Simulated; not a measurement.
# The cost of calculations on C6H7NSi

C6H7NSi (SMILES C#CC1=CC=C(N)[SiH2]1) has 15 atoms, and is taken here as neutral and with spin multiplicity 1. A run at the r²SCAN-D4/def2-SVP level (151 basis functions) took 6.3 s, on 2 threads of an Intel Xeon at 2.5 GHz (Skylake/Cascade Lake). Every run below took under ten seconds.

Neighbour distances include: Si–C 1.89 to 1.90 Å, C–N 1.37 Å, C–C 1.20 to 1.44 Å, Si–H 1.46 to 1.47 Å. Single points, computed with an electronic-structure code. Each one ran with 2 threads of an Intel Xeon at 2.5 GHz (Skylake/Cascade Lake).

| Method | Basis | Energy (hartree) | HOMO–LUMO gap (eV) | Wall time | Notes |
| --- | --- | --- | --- | --- | --- |
| r²SCAN-D4 | def2-SVP (151 functions) | −576.49873 | 2.47 | 6.3 s | no search from other starts |
| HF | STO-3G (51 functions) | −567.70962 | – | 1.2 s |  |

No ratio is drawn from the two times, since the runs differ in settings.

The r²SCAN-D4/def2-SVP run was launched with `dft run input.yaml --threads 2 --pin off --max-ram 5220MiB --events-out events.jsonl --progress --plain --runs-dir runs`.

Times are wall-clock times, each measured once on a host shared with other jobs, which makes it rough. The times of the program are those of a development build of December 2026. Unless noted, its times include a search for a lower state from other starts. Results belong to these settings; their convergence is not shown here.
